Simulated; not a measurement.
# Timings for InSi31: PBE, HSE06 and more

The system is a supercell of composition InSi31 with a charge of −1 per cell. A run at the HSE06 level (32 atoms, 1×1×1 shifted k mesh) needed 7.5 s, on one NVIDIA H100 GPU and 2 threads of an AMD EPYC 7R13 (Zen 3), building on an earlier run.

Cell: 32 atoms, edges of 9.474 Å, angles of 109.5°, 20.46 Å³ per atom. Single points with forces, run with an electronic-structure code. Settings: a 1×1×1 shifted k mesh; no spin polarisation. Hardware for each run: one NVIDIA H100 GPU and 2 threads of an AMD EPYC 7R13 (Zen 3).

| Method | Basis | Gap (eV) | Largest force (eV/Å) | Wall time | Notes |
| --- | --- | --- | --- | --- | --- |
| PBE | PAW (an earlier set), 550 eV | 1.56 | 0.012 | 2.0 s |  |
| r²SCAN | PAW (an earlier set), 500 eV | 1.79 | 0.046 | 2.1 s |  |
| HSE06 | PAW (an earlier set), 420 eV | – | 0.035 | 7.5 s | started from an earlier run; also populations and analysis of states |

No ratio to PBE is drawn for r²SCAN or HSE06, since the runs differ in settings. At one k point in this cell, the results of HSE06 may be off.

Another structure of this composition, at the start: 32 atoms, edges of 9.429 Å, angles of 109.5°, 20.16 Å³ per atom. Relaxation of the atoms, run with an electronic-structure code. Settings: plane waves to 500 eV with PAW; a 2×2×2 shifted k mesh; no spin polarisation. r²SCAN took 84 s on 8 threads of an AMD EPYC (Zen 3). Result: gap 1.05 eV.

The r²SCAN (relaxation) run was launched with `dft run input.yaml --threads 8 --pin off --max-ram 20480MiB --backend cpu --events-out ev --progress --plain --runs-dir out`.

Times are wall-clock times, each measured once on a host shared with other jobs, which makes it rough. Other jobs may have used the GPU too. The program was a development build of December 2026, and later builds may differ in speed. Gaps lie between the cell's highest filled and lowest empty level on the k mesh. The 1×1×1 mesh is coarse, and a denser one would cost more. Results belong to these settings; their convergence is not shown here.
